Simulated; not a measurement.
# CdBi2Te3I2: results and run times by method

The system is an interface cell of composition CdBi2Te3I2. A run at the HSE06 level (8 atoms, 6×6×1 k mesh) took 7.1 min, on 2 threads of an Arm Neoverse V1. Every run below took under ten minutes.

Cell: 8 atoms, edges of 4.295, 4.295 and 29.240 Å, angles of 90°, 90° and 120°. Single points with fields on a grid, run with an electronic-structure code. Settings: plane waves to 420 eV with PAW (an earlier set); no spin polarisation. Each run used 2 threads of an Arm Neoverse V1.

| Method | k mesh | Gap (eV) | Largest force (eV/Å) | Wall time | Notes |
| --- | --- | --- | --- | --- | --- |
| PBE | 12×12×1 | 1.13 | 0.136 | 68 s | also forces |
| HSE06 | 6×6×1 | 1.66 | – | 7.1 min |  |

No ratio is drawn from the two times, since the runs differ in settings.

The HSE06 run was launched with `dft run input.yaml --threads 2 --pin off --max-ram 5120MiB --backend cpu --events-out ev --progress --plain --runs-dir out`.

Each time is the wall time of a single run on a shared host, where other jobs can slow it. The program was a development build of December 2026, and later builds may differ in speed. Gaps lie between the cell's highest filled and lowest empty level on the k mesh. The results hold for the settings shown, and need not be converged.
